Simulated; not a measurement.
# What PBE and CCSD(T) cost for Pb4S3

Pb4S3 has 7 atoms, and is taken here as neutral and with spin multiplicity 1. A run at the CCSD(T)/def2-SVP level (158 basis functions) took 82 s, on 4 threads of an Arm Neoverse V1, building on an earlier run. Every run below took under five minutes.

Neighbour distances: Pb–Pb 3.38 Å, Pb–S 2.69 to 2.73 Å. Single points, computed with an electronic-structure code. Settings: no search from other starts; core potential; started from an earlier run. Each one ran with 4 threads of an Arm Neoverse V1.

| Method | Basis | Energy (hartree) | Correlation energy (hartree) | HOMO–LUMO gap (eV) | Wall time | Notes |
| --- | --- | --- | --- | --- | --- | --- |
| PBE-D4 | def2-TZVP (311 functions) | −1966.12118 | – | 2.17 | 6.5 s |  |
| r²SCAN-D4 | def2-TZVP (311 functions) | −1966.75779 | – | 2.49 | 17 s |  |
| HF | def2-TZVP (311 functions) | −1960.25603 | – | 7.12 | 15 s |  |
| B3LYP-D4 | def2-TZVP (311 functions) | −1966.81044 | – | 3.12 | 17 s |  |
| HSE06-D4 | def2-TZVP (311 functions) | −1966.04689 | – | 2.75 | 16 s |  |
| PBE0-D4 | def2-TZVP (311 functions) | −1966.06985 | – | 3.45 | 19 s |  |
| MP2 | def2-TZVP (311 functions) | −1962.41394 | −2.15789 | – | 22 s | 31 frozen orbitals |
| RPA@PBE | def2-TZVP (311 functions) | −1962.95898 | −2.82249 | – | 24 s | 31 frozen orbitals |
| CCSD(T) | def2-SVP (158 functions) | −1960.68726 | −0.85652 | – | 82 s | 31 frozen orbitals |

No ratio to PBE-D4/def2-TZVP is drawn for the higher levels, because of different settings or a start from an earlier run.

The CCSD(T)/def2-SVP run was launched with `dft run in.yaml --threads 4 --pin off --events-out ev --progress --plain --max-ram 4787MiB`.

Each time is the wall time of a single run on a shared host, where other jobs can slow it. The times of the program are those of a development build of December 2026. The results hold for the settings shown, and need not be converged.
